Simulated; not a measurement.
# How long does PBE0 take for C3H6O3?

C3H6O3 (SMILES COC.O=C=O) has 12 atoms, and is taken here as neutral and with spin multiplicity 1. A run at the PBE0-D4/def2-SVP level (114 basis functions) needed 0.90 s, on 4 threads of an Arm Neoverse V2.

Neighbour distances: C–O 1.16 to 1.40 Å, C–H 1.09 to 1.10 Å. No bond of normal length joins C2H6O and CO2, which come within 2.71 Å. Single points, run with an electronic-structure code. Hardware for each run: 4 threads of an Arm Neoverse V2.

| Method | Basis | Energy (hartree) | Wall time | Notes |
| --- | --- | --- | --- | --- |
| LDA | def2-TZVPP | −341.05144 | 1.2 s |  |
| PBE-D4 | def2-TZVPP | −343.37923 | 2.0 s |  |
| r²SCAN-D4 | def2-TZVPP | −343.58266 | 3.9 s |  |
| B3LYP-D4 | def2-TZVPP | −343.77993 | 2.4 s |  |
| PBE0-D4 | def2-SVP (114 functions) | −342.98163 | 0.90 s |  |
| ωB97M-V | def2-TZVPP | −343.63933 | 7.6 s |  |
| B2PLYP | def2-TZVPP | −343.51446 | 5.4 s | 6 frozen orbitals |

At the same numerical settings on the same kind of machine, r²SCAN-D4/def2-TZVPP took about 1.9 times as long as PBE-D4/def2-TZVPP, ωB97M-V/def2-TZVPP about 3.7 times and B2PLYP/def2-TZVPP about 2.7 times. No ratio to PBE-D4/def2-TZVPP is drawn for PBE0-D4/def2-SVP, since the runs differ in settings.

The PBE0-D4/def2-SVP run was launched with `dft run input.yaml --threads 4 --pin off --max-ram 10240MiB --backend cpu --events-out ev --progress --plain --runs-dir out`.

Times are wall-clock times, each measured once on a shared host, where other jobs can slow it. The times of the program are those of a development build of December 2026. Unless noted, its times include a search for a lower state from other starts. The results hold for the settings shown, and need not be converged.
